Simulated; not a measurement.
# Timings for C3H9O3Y: PBE, CCSD(T) and more

C3H9O3Y has 16 atoms, and is taken here with a charge of +1 and with spin multiplicity 2. A run at the CCSD(T)/def2-TZVPP level (368 basis functions) needed 4.2 min, on one NVIDIA H100 GPU and 2 threads of an AMD EPYC 7R13 (Zen 3).

Neighbour distances: Y–O 2.03 Å, C–O 1.38 Å, C–H 1.10 Å. Single points, run with an electronic-structure code. Settings: unrestricted; core potential. Each one ran with one NVIDIA H100 GPU and 2 threads of an AMD EPYC 7R13 (Zen 3).

| Method | Basis | Energy (hartree) | Correlation energy (hartree) | Wall time | Notes |
| --- | --- | --- | --- | --- | --- |
| PBE-D4 | def2-TZVPP (368 functions) | −383.34515 | – | 16 s |  |
| r²SCAN-D4 | def2-TZVPP (368 functions) | −383.56396 | – | 24 s |  |
| B3LYP-D4 | def2-TZVPP (368 functions) | −383.76016 | – | 18 s |  |
| PBE0-D4 | def2-TZVPP (368 functions) | −383.31903 | – | 18 s |  |
| ωB97M-V | def2-TZVPP (368 functions) | −383.47602 | – | 23 s |  |
| B2PLYP | def2-TZVPP (368 functions) | −383.35860 | – | 17 s | 6 frozen orbitals |
| MP2 | def2-QZVPP (693 functions) | −382.92337 | −1.57526 | 32 s | 6 frozen orbitals |
| CCSD(T) | def2-TZVPP (368 functions) | −382.87922 | −1.55233 | 4.2 min | 6 frozen orbitals |

No ratio to PBE-D4/def2-TZVPP is drawn for the higher levels, because of different settings or searches for a lower state. A busy host probably lengthened the runs of B3LYP-D4/def2-TZVPP, PBE0-D4/def2-TZVPP and CCSD(T)/def2-TZVPP.

The CCSD(T)/def2-TZVPP run was launched with `dft run in.yaml --threads 2 --pin off --events-out ev --progress --plain --max-ram 22528MiB --backend cuda --devices 0, --max-vram 18GiB`.

Each time is the wall time of a single run on a shared host, where other jobs can slow it. Other jobs may have used the GPU too. The program was a development build of December 2026, and later builds may differ in speed. Unless noted, its times include a search for a lower state from other starts. Results belong to these settings; their convergence is not shown here.
